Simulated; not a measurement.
# How long does CCSD(T) take for C3H9FO2Si2?

C3H9FO2Si2 (SMILES C=C[SiH](F)O[SiH2]OC) has 17 atoms, and is taken here as neutral and with spin multiplicity 1. A run at the CCSD(T)/def2-SVP level (165 basis functions) finished in 69 s, on 4 threads of an Arm Neoverse V1.

Neighbour distances include: Si–F 1.65 Å, Si–O 1.66 to 1.68 Å, Si–C 1.87 Å, C–O 1.42 Å. Single points, computed with an electronic-structure code. Each run used 4 threads of an Arm Neoverse V1.
- MP2 (def2-TZVPP, 396 functions; 16 frozen orbitals): 17 s; energy −947.70464 hartree, correlation energy −1.45620 hartree
- CCSD(T) (def2-SVP, 165 functions; 16 frozen orbitals): 69 s; energy −946.83249 hartree, correlation energy −1.25043 hartree

No ratio is drawn from the two times, since the runs differ in settings.

Another geometry was used too. Neighbour distances include: Si–F 1.61 Å, Si–O 1.61 to 1.63 Å, Si–C 1.88 Å, C–O 1.40 Å. Single point, run with an electronic-structure code. Settings: def2-SVP (165 functions); no search from other starts. r²SCAN-D4 took 2.8 s on 4 threads of an Arm Neoverse V1. Result: energy −948.45773 hartree.

The CCSD(T)/def2-SVP run was launched with `dft run input.yaml --threads 4 --pin off --max-ram 7830MiB --events-out events.jsonl --progress --plain --runs-dir runs`.

Times are wall-clock times, each measured once on a host shared with other jobs, which makes it rough. The times of the program are those of a development build of December 2026. Unless noted, its times include a search for a lower state from other starts. The results hold for the settings shown, and need not be converged.
